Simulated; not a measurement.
# Mo27NH3 at 3 levels of theory: results, times and hardware

The system is a slab of composition Mo27NH3. A run at the r²SCAN+rVV10 level (31 atoms, 3×3×1 k mesh) needed 82 s, on 8 threads of an Intel Xeon Platinum 8559C (Emerald Rapids). Every run below took under five minutes.

Cell: 31 atoms, edges of 9.450, 8.184 and 20.955 Å, angles of 90°, 90° and 54.7°. Single points with forces, computed with an electronic-structure code. Settings: a 3×3×1 k mesh; no spin polarisation. Hardware for each run: 8 threads of an Intel Xeon Platinum 8559C (Emerald Rapids).
- PBE-D3(BJ) (plane waves to 420 eV with PAW): 17 s; no gap, largest force 0.836 eV/Å
- PBEsol (plane waves to 420 eV with PAW): 19 s; no gap, largest force 0.924 eV/Å
- r²SCAN+rVV10 (plane waves to 500 eV with PAW): 82 s; no gap, largest force 0.886 eV/Å

No ratio to PBE-D3(BJ) is drawn for r²SCAN+rVV10, since the runs differ in settings. The forces show that the atoms are well away from equilibrium.

The r²SCAN+rVV10 run was launched with `dft run input.yaml --threads 8 --pin off --max-ram 15360MiB --backend cpu --events-out ev --progress --plain --runs-dir out`.

Each time is the wall time of a single run on a shared host, where other jobs can slow it. The times of the program are those of a development build of December 2026. The results hold for the settings shown, and need not be converged.
